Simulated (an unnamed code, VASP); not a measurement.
# Timings for TaMn: PBE, r²SCAN and more

The system is a crystal of composition TaMn. A run at the r²SCAN level (2 atoms, 14×14×14 k mesh) needed 13 s in the unnamed code, on 1 thread of an Arm Neoverse N1.

Cell: 2 atoms, space group Pm-3m, edges of 3.062 Å, angles of 90°, 14.35 Å³ per atom. Single points with forces and stress, computed with the unnamed code. Settings: no spin polarisation.
- PBE (plane waves to 420 eV with PAW; 14×14×14 mesh; also bands on a path, DOS, Bader charges, populations and fields on a grid): 43 s on 1 thread of an Arm Neoverse N1; no gap, pressure 0.0 GPa
- PBEsol (plane waves to 420 eV with PAW; 18×18×18 mesh; also bands on a path, DOS, Bader charges, populations and fields on a grid): 35 s on 1 thread of an Intel Xeon at 2.6 GHz (Ice Lake); no gap, pressure −8.3 GPa
- r²SCAN (plane waves to 500 eV with PAW; 14×14×14 mesh): 13 s on 1 thread of an Arm Neoverse N1; no gap, pressure −3.7 GPa

No ratio to PBE is drawn for r²SCAN, since the runs differ in settings.

Starting cell: 2 atoms, space group P4/mmm, edges of 2.997, 2.997 and 3.342 Å, angles of 90°, 15.00 Å³ per atom. Relaxation of cell and atoms, computed with VASP 6.6.1. Further output: populations. Settings: plane waves to 550 eV with PAW (Mn_pv, Ta_pv); a 6×6×6 k mesh; spin-polarised; r²SCAN. Result: relaxed volume 14.21 Å³/atom, no gap.

The r²SCAN (unnamed code) run was launched with `dft run input.yaml --threads 1 --pin off --max-ram 2560MiB --backend cpu --events-out ev --progress --plain --runs-dir out`.

Each time is the wall time of a single run on a shared host, where other jobs can slow it. The unnamed code was a development build of December 2026, and later builds may differ in speed. Results belong to these settings; their convergence is not shown here.
